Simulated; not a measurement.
# The cost of calculations on CHGaPZn

CHGaPZn (SMILES [Zn][C-]1[PH][Ga+]1) has 5 atoms, and is taken here as neutral and with spin multiplicity 2. A run at the r²SCAN-D4/def2-SVP level (100 basis functions) finished in 4.5 s, on 2 threads of an Intel Xeon Platinum 8259CL (Cascade Lake). Every run below took under a minute.

Neighbour distances include: Ga–P 2.65 Å, Ga–C 2.13 Å, Zn–C 2.24 Å, C–P 1.69 Å. Single points, run with an electronic-structure code. Settings: unrestricted. Each one ran with 2 threads of an Intel Xeon Platinum 8259CL (Cascade Lake).
- r²SCAN-D4 (def2-SVP, 100 functions; no search from other starts): 4.5 s; energy −4083.49621 hartree
- HF (STO-3G, 51 functions): 55 s; energy −4033.24280 hartree

No ratio is drawn from the two times, since the runs differ in settings. ⟨S²⟩ of the unrestricted determinant reaches 3.35, against 0.75 for a pure spin state.

The r²SCAN-D4/def2-SVP run was launched with `dft run input.yaml --threads 2 --pin off --max-ram 4350MiB --events-out events.jsonl --progress --plain --runs-dir runs`.

Each time is the wall time of a single run on a host shared with other jobs, which makes it rough. The times of the program are those of a development build of December 2026. Unless noted, its times include a search for a lower state from other starts. Results belong to these settings; their convergence is not shown here.
